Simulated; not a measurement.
What PBE and PBE0 cost for Ga3Sb3H6Cl6

Ga3Sb3H6Cl6 has 18 atoms, and is taken here as neutral and with spin multiplicity 1. A run at the PBE0-D4/def2-SVP level (312 basis functions) took 31 s, on 4 threads of an Arm Neoverse V1, building on an earlier run. Every run below took under a minute.

Neighbour distances: Ga–Sb 2.62 to 2.78 Å, Ga–Cl 2.15 to 2.20 Å, Sb–H 1.70 to 1.79 Å, Ga–H 1.87 to 1.88 Å. Single points, run with an electronic-structure code. Settings: no search from other starts. Hardware for each run: 4 threads of an Arm Neoverse V1.

Method     Basis                     Energy (hartree)  HOMO–LUMO gap (eV)  Dipole (D)  Wall time  Notes
PBE-D4     def2-SVP (312 functions)  −9256.91379       2.60                2.62        15 s       core potential; started from an earlier run; also forces
r²SCAN-D4  def2-SVP (312 functions)  −9259.02163       2.92                –           30 s       core potential; started from an earlier run
HF         STO-3G (195 functions)    −27188.22746      9.98                –           17 s
PBE0-D4    def2-SVP (312 functions)  −9257.30366       4.26                –           31 s       core potential; started from an earlier run

No ratio to PBE-D4/def2-SVP is drawn for r²SCAN-D4/def2-SVP or PBE0-D4/def2-SVP, since the runs differ in settings.

The PBE0-D4/def2-SVP run was launched with:
    dft run in.yaml --threads 4 --pin off --events-out ev --progress --plain --max-ram 6963MiB

Times are wall-clock times, each measured once on a host shared with other jobs, which makes it rough. The times of the program are those of a development build of December 2026. Results belong to these settings; their convergence is not shown here.
